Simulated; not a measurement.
# C2H6AlF at 11 levels of theory: results, times and hardware

C2H6AlF (SMILES C[CH](F)[AlH2]) has 10 atoms, and is taken here as neutral and with spin multiplicity 1. A run at the CCSD(T)/def2-TZVPP level (219 basis functions) took 89 s, on 2 threads of an Arm Neoverse V1. Every run below took under five minutes.

Neighbour distances include: Al–C 1.99 Å, C–F 1.41 Å, C–C 1.52 Å, Al–H 1.58 to 1.59 Å. Single points, computed with an electronic-structure code. Each run used 2 threads of an Arm Neoverse V1.

| Method | Basis | Energy (hartree) | Correlation energy (hartree) | HOMO–LUMO gap (eV) | Dipole (D) | Wall time | Notes |
| --- | --- | --- | --- | --- | --- | --- | --- |
| BLYP-D4 | def2-TZVPP (219 functions) | −422.10409 | – | 3.73 | – | 2.5 s |  |
| revPBE-D4 | def2-TZVPP (219 functions) | −422.04820 | – | 3.79 | – | 2.4 s |  |
| B97M-V | def2-TZVPP (219 functions) | −422.05451 | – | 4.20 | – | 13 s |  |
| r²SCAN-D4 | def2-TZVPP (219 functions) | −422.02167 | – | 4.32 | 1.58 | 6.0 s | also forces |
| HSE06-D4 | def2-TZVPP (219 functions) | −421.81947 | – | 5.09 | – | 3.5 s |  |
| PBE0-D4 | def2-TZVPP (219 functions) | −421.83516 | – | 5.86 | – | 3.3 s |  |
| r²SCAN0-D4 | def2-TZVPP (219 functions) | −421.99729 | – | 6.24 | – | 6.0 s |  |
| PBE-QIDH | def2-TZVPP (219 functions) | −421.71856 | – | – | – | 6.0 s | 8 frozen orbitals |
| MP2 | def2-QZVPP (421 functions) | −421.38194 | −0.73145 | – | – | 24 s | 8 frozen orbitals |
| RPA@PBE | def2-TZVPP (219 functions) | −421.72739 | −1.14029 | – | – | 6.0 s | 8 frozen orbitals |
| CCSD(T) | def2-TZVPP (219 functions) | −421.37755 | −0.74244 | – | – | 89 s | 8 frozen orbitals |

On like hardware and at like settings, PBE-QIDH/def2-TZVPP took about 2.4 times as long as BLYP-D4/def2-TZVPP, RPA@PBE/def2-TZVPP about 2.4 times and CCSD(T)/def2-TZVPP about 35 times. No ratio to BLYP-D4/def2-TZVPP is drawn for r²SCAN-D4/def2-TZVPP or MP2/def2-QZVPP, since the runs differ in settings.

The CCSD(T)/def2-TZVPP run was launched with `dft run in.yaml --threads 2 --pin off --events-out ev --progress --plain --max-ram 4352MiB`.

Times are wall-clock times, each measured once on a host shared with other jobs, which makes it rough. The program was a development build of December 2026, and later builds may differ in speed. Unless noted, its times include a search for a lower state from other starts. Results belong to these settings; their convergence is not shown here.
